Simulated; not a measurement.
# How long does r²SCAN take for Sr3Sc3N5?

The system is a periodic cell of composition Sr3Sc3N5. A run at the r²SCAN level (22 atoms, 5×4×4 k mesh) took 3.9 min, on 2 threads of an Arm Neoverse V1. Every run below took under five minutes.

Cell: 22 atoms, space group P-1, edges of 6.230, 7.815 and 9.155 Å, angles of 108.3°, 105.6° and 98.4°, 17.93 Å³ per atom. Single points with forces, stress, populations and field gradients, run with an electronic-structure code. Settings: a 5×4×4 k mesh; no spin polarisation. Each run used 2 threads of an Arm Neoverse V1.
- LDA (plane waves to 420 eV with PAW; also fields on a grid): 2.3 min; gap 1.66 eV, pressure −6.6 GPa, largest force 0.317 eV/Å
- PBE (plane waves to 420 eV with PAW; also fields on a grid): 2.2 min; gap 1.74 eV, pressure −0.5 GPa, largest force 0.042 eV/Å
- r²SCAN (plane waves to 500 eV with PAW): 3.9 min; gap 2.15 eV, pressure −1.8 GPa, largest force 0.110 eV/Å

No ratio to PBE is drawn for r²SCAN, since the runs differ in settings.

The r²SCAN run was launched with `dft run input.yaml --threads 2 --pin off --max-ram 5120MiB --backend cpu --events-out ev --progress --plain --runs-dir out`.

Times are wall-clock times, each measured once on a shared host, where other jobs can slow it. The times of the program are those of a development build of December 2026. Gaps are read on the k mesh, which can miss the band edges. Results belong to these settings; their convergence is not shown here.
